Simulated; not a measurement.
# How long does HSE06 take for Zn8Al17O32?

The system is a supercell of composition Zn8Al17O32 with a charge of +2 per cell. A run at the HSE06 level (57 atoms, 1×1×1 shifted k mesh) needed 74 s, on 8 threads of an AMD EPYC 9R45 (Zen 5). Every run below took under five minutes.

Cell: 57 atoms, edges of 8.091 Å, angles of 90°, 9.29 Å³ per atom. Single point with forces, populations and analysis of states, computed with an electronic-structure code. Settings: plane waves to 420 eV with PAW; a 1×1×1 shifted k mesh; spin-polarised; symmetry off. HSE06 took 74 s on 8 threads of an AMD EPYC 9R45 (Zen 5). Result: gap 0.67 eV, largest force 0.270 eV/Å, net moment 1.00 μB.

At one k point in this cell, the results of HSE06 may be off.

Starting cell: 57 atoms, edges of 8.091 Å, angles of 90°, 9.29 Å³ per atom. Its atoms' positions may differ from those above. Relaxation of the atoms, run with an electronic-structure code. Further output: populations and fields on a grid. Settings: plane waves to 420 eV with PAW; a 1×1×1 shifted k mesh; spin-polarised; symmetry off. PBEsol took 70 s on 8 threads of an Intel Xeon 6975P-C (Granite Rapids). Result: gap 0.58 eV, net moment 1.00 μB.

The HSE06 run was launched with `dft run in.yaml --threads 8 --pin off --max-ram 13300MiB --runs-dir r --events-out ev --progress --plain`.

Times are wall-clock times, each measured once on a host shared with other jobs, which makes it rough. The program was a development build of December 2026, and later builds may differ in speed. With spin, its times can include a search for a lower state. Gaps lie between the cell's highest filled and lowest empty level on the k mesh. The 1×1×1 mesh is coarse, and a denser one would cost more. The results hold for the settings shown, and need not be converged.
